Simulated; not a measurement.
# The cost of calculations on C12H10S2

C12H10S2 has 24 atoms, and is taken here with a charge of +1 and with spin multiplicity 2. A run at the B3LYP-D4/def2-TZVP level (506 basis functions) needed 52 s, on 4 threads of an Arm Neoverse V1, building on an earlier run.

Neighbour distances: C–S 1.77 to 1.78 Å, C–C 1.40 to 1.41 Å, S–H 1.36 Å, C–H 1.10 Å. Single points, computed with an electronic-structure code. Settings: def2-TZVP (506 functions); unrestricted; no search from other starts. Hardware for each run: 4 threads of an Arm Neoverse V1.
- PBE-D4 (started from an earlier run): 24 s; energy −1258.70208 hartree
- B3LYP-D4 (started from an earlier run): 52 s; energy −1259.68635 hartree
- PBE0-D4: 68 s; energy −1258.78854 hartree

No ratio to PBE-D4 is drawn for B3LYP-D4 or PBE0-D4, because of different settings or a start from an earlier run.

The B3LYP-D4 run was launched with `dft run in.yaml --threads 4 --pin off --events-out ev --progress --plain --max-ram 9574MiB`.

Times are wall-clock times, each measured once on a shared host, where other jobs can slow it. The times of the program are those of a development build of December 2026. The results hold for the settings shown, and need not be converged.
